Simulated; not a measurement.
# What PBE and CCSD(T) cost for Ge2Si7H13F

Ge2Si7H13F has 23 atoms, and is taken here as neutral and with spin multiplicity 1. A run at the CCSD(T)/def2-TZVPP level finished in 2.9 min, on one NVIDIA H100 GPU and 4 threads of an AMD EPYC 7R13 (Zen 3). Every run below took under five minutes.

Neighbour distances include: Ge–Ge 2.46 Å, Ge–Si 2.39 to 2.40 Å, Ge–F 1.76 Å, Si–Si 2.35 Å. Single points, run with an electronic-structure code. Settings: def2-TZVPP. Each run used one NVIDIA H100 GPU and 4 threads of an AMD EPYC 7R13 (Zen 3).

| Method | Energy (hartree) | Dipole (D) | Wall time | Notes |
| --- | --- | --- | --- | --- |
| LDA | −6273.24655 | 2.15 | 2.5 s | also forces |
| PBE-D4 | −6286.62381 | 1.98 | 2.5 s | also forces |
| B97M-V | −6287.04190 | 1.84 | 4.8 s | also forces |
| r²SCAN-D4 | −6288.13546 | 2.11 | 3.1 s | also forces |
| B3LYP-D4 | −6288.64933 | 2.17 | 3.6 s | also forces |
| PBE0-D4 | −6286.93435 | 2.16 | 3.3 s | also forces |
| ωB97M-V | −6287.92496 | 2.17 | 6.2 s | also forces |
| PBE-QIDH | −6285.62723 | – | 4.2 s |  |
| MP2 | −6282.09081 | – | 2.7 s |  |
| CCSD(T) | −6282.27955 | – | 2.9 min |  |

No ratio to PBE-D4 is drawn for the higher levels, because of different settings or a GPU on a shared host.

Each time is the wall time of a single run on a host shared with other jobs, which makes it rough. Other jobs may have used the GPU too. The program was a development build of December 2026, and later builds may differ in speed. Unless noted, its times include a search for a lower state from other starts. Results belong to these settings; their convergence is not shown here.
